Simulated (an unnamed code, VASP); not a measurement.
# How long does r²SCAN take for LiSr?

The system is a crystal of composition LiSr. A relaxation of cell and atoms at the r²SCAN level (2 atoms, 12×12×12 k mesh) finished in 30 s in the unnamed code, on 1 thread of an AMD EPYC 7R43 (Zen 3).

Starting cell: 2 atoms, space group Pm-3m, edges of 3.925 Å, angles of 90°, 30.23 Å³ per atom. Relaxation of cell and atoms, run with the unnamed code. Settings: plane waves to 500 eV with PAW; a 12×12×12 k mesh; no spin polarisation. r²SCAN took 30 s on 1 thread of an AMD EPYC 7R43 (Zen 3). Result: relaxed volume 39.02 Å³/atom, no gap.

Another cell: 2 atoms, space group Pm-3m, edges of 3.881 Å, angles of 90°, 29.22 Å³ per atom. Single point, computed with VASP 6.6.1. Settings: plane waves to 750 eV with PAW (Li_sv, Sr_sv); a 6×6×6 k mesh; no spin polarisation; PBEsol. Result: no gap, pressure 4.2 GPa.

The r²SCAN run was launched with `dft run input.yaml --threads 1 --pin off --max-ram 2560MiB --backend cpu --events-out ev --progress --plain --runs-dir out`.

Times are wall-clock times, each measured once on a host shared with other jobs, which makes it rough. The times of the unnamed code are those of a development build of December 2026. The results hold for the settings shown, and need not be converged.
